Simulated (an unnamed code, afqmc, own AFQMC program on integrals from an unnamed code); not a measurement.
# How long does AFQMC/CISD take for CW?

CW has 2 atoms, and is taken here with a charge of +1 and with spin multiplicity 4, which need not be its ground state. A run at the AFQMC/CISD/def2-TZVP level (71 basis functions) finished in 4.1 min in afqmc, on one NVIDIA H100 GPU and 2 threads of an AMD EPYC 7R13 (Zen 3), building on an earlier run.

Neighbour distances: W–C 1.70 Å. Single points, run with the unnamed code. Settings: unrestricted; core potential.

| Method | Basis | Energy (hartree) | Correlation energy (hartree) | Hardware | Notes |
| --- | --- | --- | --- | --- | --- |
| PBE | def2-SVP (46 functions) | −104.60440 | – | 1 thread, Intel Xeon Platinum 8488C (Sapphire Rapids) |  |
| r²SCAN | def2-SVP (46 functions) | −104.62686 | – | 1 thread, Intel Xeon Platinum 8488C (Sapphire Rapids) |  |
| HF | def2-SVP (46 functions) | −103.75004 | – | 1 thread, Intel Xeon Platinum 8488C (Sapphire Rapids) |  |
| B3LYP | def2-SVP (46 functions) | −104.63362 | – | 1 thread, Intel Xeon Platinum 8488C (Sapphire Rapids) |  |
| PBE0 | def2-SVP (46 functions) | −104.55183 | – | 1 thread, Intel Xeon Platinum 8488C (Sapphire Rapids) |  |
| ωB97M-V | def2-SVP (46 functions) | −104.49535 | – | 1 thread, Intel Xeon Platinum 8488C (Sapphire Rapids) |  |
| B2PLYP | def2-SVP (46 functions) | −104.37774 | – | 1 thread, Intel Xeon Platinum 8488C (Sapphire Rapids) | 5 frozen orbitals |
| RPA@PBE | def2-SVP (46 functions) | −104.09332 | −0.37238 | 1 thread, Intel Xeon Platinum 8488C (Sapphire Rapids) | 5 frozen orbitals |
| CCSD | def2-SVP (46 functions) | −104.09608 | −0.35641 | 1 thread, Intel Xeon Platinum 8488C (Sapphire Rapids) | no frozen orbitals |
| CCSD(T) | def2-SVP (46 functions) | −103.98886 | −0.24919 | 1 thread, Intel Xeon Platinum 8488C (Sapphire Rapids) | 5 frozen orbitals |
| CCSD(T) | def2-QZVPP (138 functions) | −104.10899 | −0.30498 | 1 × NVIDIA H100 + 2 threads, AMD EPYC 7R13 (Zen 3) | 5 frozen orbitals |
| CCSDT(Q) | def2-SVP (46 functions) | −103.99229 | −0.25262 | 1 thread, Intel Xeon Platinum 8488C (Sapphire Rapids) | 5 frozen orbitals |

No ratio to PBE/def2-SVP is drawn for the higher levels, because of different hardware or settings or searches for a lower state. Some correlated runs don't start from the lowest Hartree–Fock determinant. ⟨S²⟩ of the unrestricted determinant reaches 4.32, against 3.75 for a pure spin state. CCSDT(Q)/def2-SVP lies 3.43 millihartree below CCSD(T)/def2-SVP. The T1 diagnostic reaches 0.081, so coupled cluster is less dependable here than usual. A busy host probably lengthened the run of HF/def2-SVP.

The geometry is the same as above. Single point, computed with afqmc (an in-house AFQMC program). Settings: def2-TZVP (71 functions); unrestricted; 9 correlated electrons; integrals made beforehand. AFQMC/CISD (phaseless, with the CISD trial state; statistical error 0.36 millihartree; time includes a release of the constraint) took 4.1 min on one NVIDIA H100 GPU and 2 threads of an AMD EPYC 7R13 (Zen 3). Result: energy −104.07599 hartree.

The AFQMC/CISD/def2-TZVP run was launched with `afqmc ham --method phaseless --trial cisd --walkers 3900 --populations 20 --least-time 60 --time-step 0.005 --steps-per-block 50 --equilibration-blocks 40 --max-blocks 4000 --target-error 0.00018 --factor-cut 1e-05 --start spin_pure --seed 3409 --release-times 0.24,0.51,0.99,1.62,2.4 --release-step 0.03 --release-every 3 --taylor-order 6`.

Times are wall-clock times, each measured once on a host shared with other jobs, which makes it rough. Other jobs may have used the GPU too. The unnamed code was a development build of December 2026. The results hold for the settings shown, and need not be converged.
